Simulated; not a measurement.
# C5H4ClFO at 2 levels of theory: results, times and hardware

C5H4ClFO (SMILES C=C1OC=CC1(F)Cl) has 12 atoms, and is taken here as neutral and with spin multiplicity 1. A run at the r²SCAN-D4/def2-SVP level (136 basis functions) finished in 1.9 s, on 4 threads of an Arm Neoverse V1. Every run below took under ten seconds.

Neighbour distances include: C–Cl 1.81 Å, C–F 1.37 Å, C–O 1.36 to 1.37 Å, C–C 1.32 to 1.51 Å. Single points, computed with an electronic-structure code. Each run used 4 threads of an Arm Neoverse V1.
- r²SCAN-D4 (def2-SVP, 136 functions; no search from other starts): 1.9 s; energy −827.51038 hartree
- HF (STO-3G, 48 functions): 0.20 s; energy −815.75553 hartree

No cost ratio is given, since the runs differ in settings.

The r²SCAN-D4/def2-SVP run was launched with `dft run input.yaml --threads 4 --pin off --max-ram 7830MiB --events-out events.jsonl --progress --plain --runs-dir runs`.

Times are wall-clock times, each measured once on a host shared with other jobs, which makes it rough. The times of the program are those of a development build of December 2026. Unless noted, its times include a search for a lower state from other starts. Results belong to these settings; their convergence is not shown here.
